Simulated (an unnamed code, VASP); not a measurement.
# Timings for Rb2Te: PBE, G₀W₀@PBE and more

The system is a crystal of composition Rb2Te. A run at the G₀W₀@PBE level (3 atoms, 4×4×4 k mesh) needed 17 s in the unnamed code, on one NVIDIA H100 GPU and 2 threads of an AMD EPYC 7R13 (Zen 3).

Cell: 3 atoms, space group Fm-3m, edges of 6.047 Å, angles of 60°, 52.13 Å³ per atom. Single points, computed with the unnamed code. Settings: a 4×4×4 k mesh; no spin polarisation.

| Method | Basis | Gap (eV) | Pressure (GPa) | Wall time | Hardware | Notes |
| --- | --- | --- | --- | --- | --- | --- |
| PBE | PAW, 420 eV | 1.91 | 0.2 | 1.1 s | 4 threads, Intel Xeon 6975P-C (Granite Rapids) | also forces, stress and fields on a grid |
| r²SCAN | PAW, 500 eV | 2.29 | 0.0 | 2.7 s | 2 threads, Arm Neoverse V2 | also forces and stress |
| HF | PAW, 420 eV | 7.61 | 1.6 | 98 s | 2 threads, Arm Neoverse V1 | also forces, stress and bands on a path |
| HSE06 | PAW, 420 eV | 2.66 | 0.0 | 84 s | 2 threads, Arm Neoverse V1 | also forces, stress and bands on a path |
| PBE0 | PAW, 420 eV | 3.33 | 0.0 | 79 s | 2 threads, Arm Neoverse V1 | also forces, stress and bands on a path |
| G₀W₀@HSE06 | PAW, 420 eV | 3.75 | – | 61 s | 1 × NVIDIA H100 + 2 threads, AMD EPYC 7R13 (Zen 3) | 857 empty bands; screening to 180 eV; contour deformation |
| G₀W₀@PBE | PAW, 420 eV | 3.29 | – | 17 s | 1 × NVIDIA H100 + 2 threads, AMD EPYC 7R13 (Zen 3) | 857 empty bands; screening to 180 eV; contour deformation |
| G₀W₀@r²SCAN | PAW, 500 eV | 3.56 | – | 46 s | 1 × NVIDIA H100 + 2 threads, AMD EPYC 7R13 (Zen 3) | 1663 empty bands; screening to 260 eV; contour deformation |

At the same numerical settings on the same kind of machine, PBE0 took about 0.81 times as long as HF. A ratio under one can come from fewer iterations or a quieter host. No ratio to HF is drawn for G₀W₀@HSE06, G₀W₀@PBE or G₀W₀@r²SCAN, since the runs differ in hardware and settings. From PBE to HSE06 the gap goes from 1.91 to 2.66 eV. The 3.75 eV of G₀W₀@HSE06 is a quasiparticle gap; its starting point has 2.66 eV.

Starting cell: 3 atoms, space group Fm-3m, edges of 6.082 Å, angles of 60°, 53.04 Å³ per atom. Relaxations of cell and atoms, run with VASP 6.6.1. Settings: a 6×6×6 k mesh; no spin polarisation. Each run used 1 MPI rank on an Intel Xeon Platinum 8375C (Ice Lake).

| Method | Basis | Relaxed volume (Å³/atom) | Gap (eV) |
| --- | --- | --- | --- |
| LDA | PAW (Rb_sv, Te), 500 eV | 47.16 | 1.82 |
| r²SCAN | PAW (Rb_sv, Te), 550 eV | 52.26 | 2.29 |

r²SCAN includes a first relaxation with PBE.

Each step of the r²SCAN (VASP) run was launched with `mpirun -np 1 vasp_std > vasp.out`.

Times are wall-clock times, each measured once on a shared host, where other jobs can slow it. Other jobs may have used the GPU too. The times of the unnamed code are those of a development build of December 2026. Gaps are read on the k mesh, which can miss the band edges. Results belong to these settings; their convergence is not shown here.
